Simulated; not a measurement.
# The cost of calculations on C4H5F3Si

C4H5F3Si (SMILES CC#C[SiH2]C(F)(F)F) has 13 atoms, and is taken here as neutral and with spin multiplicity 1. A run at the r²SCAN-D4/def2-SVP level (141 basis functions) took 1.6 s, on 4 threads of an Arm Neoverse V2.

Neighbour distances include: Si–C 1.83 to 1.95 Å, C–F 1.35 Å, C–C 1.21 to 1.44 Å, Si–H 1.46 Å. Single points, computed with an electronic-structure code. Each one ran with 4 threads of an Arm Neoverse V2.
- r²SCAN-D4 (def2-SVP, 141 functions; no search from other starts): 1.6 s; energy −743.72357 hartree
- HF (STO-3G, 49 functions): 0.16 s; energy −732.20806 hartree

No ratio is drawn from the two times, since the runs differ in settings.

The r²SCAN-D4/def2-SVP run was launched with `dft run input.yaml --threads 4 --pin off --max-ram 7830MiB --events-out events.jsonl --progress --plain --runs-dir runs`.

Times are wall-clock times, each measured once on a host shared with other jobs, which makes it rough. The times of the program are those of a development build of December 2026. Unless noted, its times include a search for a lower state from other starts. Results belong to these settings; their convergence is not shown here.
